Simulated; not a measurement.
How long does RPA@PBE take for Au2F2?

Au2F2 has 4 atoms, and is taken here as neutral and with spin multiplicity 5, which need not be its ground state. A run at the RPA@PBE/def2-TZVP level (142 basis functions) took 4.7 s, on 4 threads of an Arm Neoverse V2, building on an earlier run.

Neighbour distances: Au–Au 3.33 Å, Au–F 2.15 Å. Single points, computed with an electronic-structure code. Settings: def2-TZVP (142 functions); unrestricted; no search from other starts; core potential; started from an earlier run. Each run used 4 threads of an Arm Neoverse V2.

Method     Energy (hartree)  Correlation energy (hartree)  Wall time  Notes
BLYP-D4    −471.05962        –                             2.2 s
PBE-D4     −470.98675        –                             2.3 s
r²SCAN-D4  −471.13103        –                             5.5 s
BHLYP-D4   −470.73108        –                             4.9 s
PBE0-D4    −470.87537        –                             3.2 s
ωB97X-V    −470.92544        –                             29 s
RPA@PBE    −470.13467        −1.84312                      4.7 s      2 frozen orbitals

No ratio to PBE-D4 is drawn for the higher levels, because of a start from an earlier run.

The RPA@PBE run was launched with:
    dft run in.yaml --threads 4 --pin off --events-out ev --progress --plain --max-ram 3916MiB

Times are wall-clock times, each measured once on a host shared with other jobs, which makes it rough. The times of the program are those of a development build of December 2026. The results hold for the settings shown, and need not be converged.
